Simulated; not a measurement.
# How long does CCSD(T) take for AlSiNH5?

AlSiNH5 has 8 atoms, and is taken here with a charge of +1 and with spin multiplicity 1. A run at the CCSD(T)/def2-TZVPP level (185 basis functions) needed 24 s, on 2 threads of an Arm Neoverse V1. Every run below took under a minute.

Neighbour distances include: Al–Si 2.36 Å, Al–N 1.72 Å, Si–H 1.62 to 1.64 Å, Al–H 1.80 to 1.82 Å. Single points, run with an electronic-structure code. Settings: def2-TZVPP (185 functions). Each one ran with 2 threads of an Arm Neoverse V1.

| Method | Energy (hartree) | Correlation energy (hartree) | HOMO–LUMO gap (eV) | Wall time | Notes |
| --- | --- | --- | --- | --- | --- |
| PBE-D4 | −589.10885 | – | – | 1.9 s |  |
| r²SCAN-D4 | −589.37582 | – | – | 3.7 s |  |
| B3LYP-D4 | −589.51459 | – | – | 2.9 s |  |
| PBE0-D4 | −589.16109 | – | 6.14 | 2.6 s |  |
| ωB97M-V | −589.39357 | – | – | 8.5 s |  |
| CCSD(T) | −588.46650 | −0.46383 | – | 24 s | 11 frozen orbitals |

On like hardware and at like settings, r²SCAN-D4 took about 1.9 times as long as PBE-D4, ωB97M-V about 4.5 times and CCSD(T) about 13 times.

The CCSD(T) run was launched with `dft run in.yaml --threads 2 --pin off --events-out ev --progress --plain --max-ram 4352MiB`.

Each time is the wall time of a single run on a host shared with other jobs, which makes it rough. The program was a development build of December 2026, and later builds may differ in speed. Unless noted, its times include a search for a lower state from other starts. The results hold for the settings shown, and need not be converged.
